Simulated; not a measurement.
# C3H5FSi at 11 levels of theory: results, times and hardware

C3H5FSi (SMILES C=C1C[SiH]1F) has 10 atoms, and is taken here as neutral and with spin multiplicity 1. A run at the CCSD(T)/def2-TZVPP level (236 basis functions) needed 81 s, on 4 threads of an Arm Neoverse V2. Every run below took under five minutes.

Neighbour distances include: Si–F 1.59 Å, Si–C 1.80 to 1.84 Å, C–C 1.32 to 1.54 Å, Si–H 1.47 Å. Single points, run with an electronic-structure code. Each run used 4 threads of an Arm Neoverse V2.

| Method | Basis | Energy (hartree) | Correlation energy (hartree) | HOMO–LUMO gap (eV) | Dipole (D) | Wall time | Notes |
| --- | --- | --- | --- | --- | --- | --- | --- |
| BLYP-D4 | def2-TZVPP (236 functions) | −506.69971 | – | 4.35 | – | 1.4 s |  |
| revPBE-D4 | def2-TZVPP (236 functions) | −506.64230 | – | 4.31 | – | 1.4 s |  |
| B97M-V | def2-TZVPP (236 functions) | −506.64569 | – | 4.83 | – | 6.0 s |  |
| r²SCAN-D4 | def2-TZVPP (236 functions) | −506.61166 | – | 4.74 | 1.25 | 3.3 s | also forces |
| CAM-B3LYP-D4 | def2-TZVPP (236 functions) | −506.67005 | – | 9.02 | – | 2.3 s |  |
| HSE06-D4 | def2-TZVPP (236 functions) | −506.37374 | – | 5.70 | – | 2.2 s |  |
| PBE0-D4 | def2-TZVPP (236 functions) | −506.39171 | – | 6.48 | – | 2.0 s |  |
| B2PLYP | def2-TZVPP (236 functions) | −506.46779 | – | – | – | 3.6 s | 9 frozen orbitals |
| MP2 | def2-QZVPP (448 functions) | −505.90412 | −0.91396 | – | – | 16 s | 9 frozen orbitals |
| RPA@PBE | def2-TZVPP (236 functions) | −506.29042 | −1.37656 | – | – | 3.9 s | 9 frozen orbitals |
| CCSD(T) | def2-TZVPP (236 functions) | −505.89076 | −0.91963 | – | – | 81 s | 9 frozen orbitals |

At the same numerical settings on the same kind of machine, B2PLYP/def2-TZVPP took about 2.5 times as long as BLYP-D4/def2-TZVPP, RPA@PBE/def2-TZVPP about 2.7 times and CCSD(T)/def2-TZVPP about 56 times. No ratio to BLYP-D4/def2-TZVPP is drawn for r²SCAN-D4/def2-TZVPP or MP2/def2-QZVPP, since the runs differ in settings.

Neighbour distances at the start include: Si–F 1.64 Å, Si–C 1.82 to 1.87 Å, C–C 1.34 to 1.54 Å, Si–H 1.49 Å. Geometry optimisations, computed with an electronic-structure code.

| Method | Basis | Energy (hartree) | Dipole (D) | Wall time | Hardware |
| --- | --- | --- | --- | --- | --- |
| r²SCAN-D4 | def2-SVP (99 functions) | −506.24405 | 1.37 | 55 s | 1 thread, Arm Neoverse V1 |
| PBE0-D4 | def2-TZVP (191 functions) | −506.39005 | 1.29 | 26 s | 4 threads, Arm Neoverse V2 |

No ratio is drawn from the two times, since the runs differ in hardware and settings.

The CCSD(T)/def2-TZVPP run was launched with `dft run in.yaml --threads 4 --pin off --events-out ev --progress --plain --max-ram 10444MiB`.

Each time is the wall time of a single run on a host shared with other jobs, which makes it rough. The program was a development build of December 2026, and later builds may differ in speed. Unless noted, its times include a search for a lower state from other starts. Results belong to these settings; their convergence is not shown here.
